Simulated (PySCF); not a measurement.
# How long does PBE0 take for C4H11NSi?

C4H11NSi (SMILES CN(C)[SiH]1CC1) has 17 atoms, and is taken here as neutral and with spin multiplicity 1. An NMR calculation at the PBE0/pcSseg-1 level (164 basis functions) finished in 34 s in PySCF, on 1 thread of an Arm Neoverse N1. Every run below took under a minute.

Neighbour distances include: Si–N 1.73 Å, Si–C 1.85 Å, C–N 1.44 Å, C–C 1.55 Å. NMR calculations, computed with PySCF 2.14.0 (with in-house routines). Settings: pcSseg-1 (164 functions); density fitting. Each run used 1 thread of an Arm Neoverse N1.

| Method | Mean C shielding (ppm) | Mean H shielding (ppm) | HOMO–LUMO gap (eV) | Wall time | Notes |
| --- | --- | --- | --- | --- | --- |
| PBE | 158.0 | 29.14 | 5.11 | 46 s |  |
| PBE0 | 165.1 | 29.26 | 7.23 | 34 s | continuum solvent, methanol |

No cost ratio is given, since the runs differ in settings.

Each time is the wall time of a single run on a shared host, where other jobs can slow it. The results hold for the settings shown, and need not be converged.
